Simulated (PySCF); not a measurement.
# C3H12O2Si2: results and run times by method

C3H12O2Si2 (SMILES CO[SiH2]OCC[SiH3]) has 19 atoms, and is taken here as neutral and with spin multiplicity 1. An NMR calculation at the PBE0/pcSseg-1 level (193 basis functions) needed 32 s in PySCF, on 1 thread of an Intel Xeon Platinum 8488C (Sapphire Rapids). Every run below took under a minute.

Neighbour distances include: Si–O 1.61 to 1.62 Å, Si–C 1.90 Å, C–O 1.40 Å, C–C 1.52 Å. NMR calculations, computed with PySCF 2.14.0 (with in-house routines). Settings: density fitting. Each one ran with 1 thread of an Intel Xeon Platinum 8488C (Sapphire Rapids).
- PBE (6-311G**, 214 functions): 44 s; mean C shielding 139.4 ppm, mean H shielding 28.14 ppm, HOMO–LUMO gap 6.17 eV
- PBE0 (pcSseg-1, 193 functions; also field gradients): 32 s; mean C shielding 141.6 ppm, mean H shielding 28.11 ppm, HOMO–LUMO gap 8.61 eV

No ratio is drawn from the two times, since the runs differ in settings.

Each time is the wall time of a single run on a host shared with other jobs, which makes it rough. Results belong to these settings; their convergence is not shown here.
